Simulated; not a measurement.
# The cost of calculations on C2H3NS

C2H3NS (SMILES N=CC=S) has 7 atoms, and is taken here as neutral and with spin multiplicity 1. A run at the CCSD(T)/def2-TZVPP level (177 basis functions) took 39 s, on 2 threads of an Arm Neoverse V1.

Neighbour distances include: C–S 1.61 Å, C–N 1.26 Å, C–C 1.48 Å, N–H 1.03 Å. Single points, run with an electronic-structure code. Hardware for each run: 2 threads of an Arm Neoverse V1.

| Method | Basis | Energy (hartree) | Correlation energy (hartree) | HOMO–LUMO gap (eV) | Dipole (D) | Wall time | Notes |
| --- | --- | --- | --- | --- | --- | --- | --- |
| LDA | def2-TZVPP (177 functions) | −528.43810 | – | 1.52 | – | 1.1 s |  |
| revPBE-D4 | def2-TZVPP (177 functions) | −530.88669 | – | 1.62 | – | 1.8 s |  |
| B97M-V | def2-TZVPP (177 functions) | −530.86509 | – | 2.03 | – | 8.0 s |  |
| r²SCAN-D4 | def2-TZVPP (177 functions) | −530.86879 | – | 1.86 | 1.77 | 4.4 s | also forces |
| HSE06-D4 | def2-TZVPP (177 functions) | −530.66379 | – | 2.95 | – | 2.8 s |  |
| PBE0-D4 | def2-TZVPP (177 functions) | −530.67838 | – | 3.73 | – | 2.5 s |  |
| r²SCANh-D4 | def2-TZVPP (177 functions) | −530.85795 | – | 2.67 | – | 4.5 s |  |
| PBE-QIDH | def2-TZVPP (177 functions) | −530.56353 | – | – | – | 4.6 s | 8 frozen orbitals |
| MP2 | def2-QZVPP (331 functions) | −530.22564 | −0.73646 | – | – | 19 s | 8 frozen orbitals |
| RPA@PBE | def2-TZVPP (177 functions) | −530.53975 | −1.11154 | – | – | 5.5 s | 8 frozen orbitals |
| CCSD(T) | def2-TZVPP (177 functions) | −530.22611 | −0.75372 | – | – | 39 s | 8 frozen orbitals |

With matching settings and hardware, PBE-QIDH/def2-TZVPP took about 4.2 times as long as LDA/def2-TZVPP, RPA@PBE/def2-TZVPP about 5.0 times and CCSD(T)/def2-TZVPP about 35 times. No ratio to LDA/def2-TZVPP is drawn for r²SCAN-D4/def2-TZVPP or MP2/def2-QZVPP, since the runs differ in settings.

The CCSD(T)/def2-TZVPP run was launched with `dft run in.yaml --threads 2 --pin off --events-out ev --progress --plain --max-ram 4352MiB`.

Times are wall-clock times, each measured once on a shared host, where other jobs can slow it. The times of the program are those of a development build of December 2026. Unless noted, its times include a search for a lower state from other starts. Results belong to these settings; their convergence is not shown here.
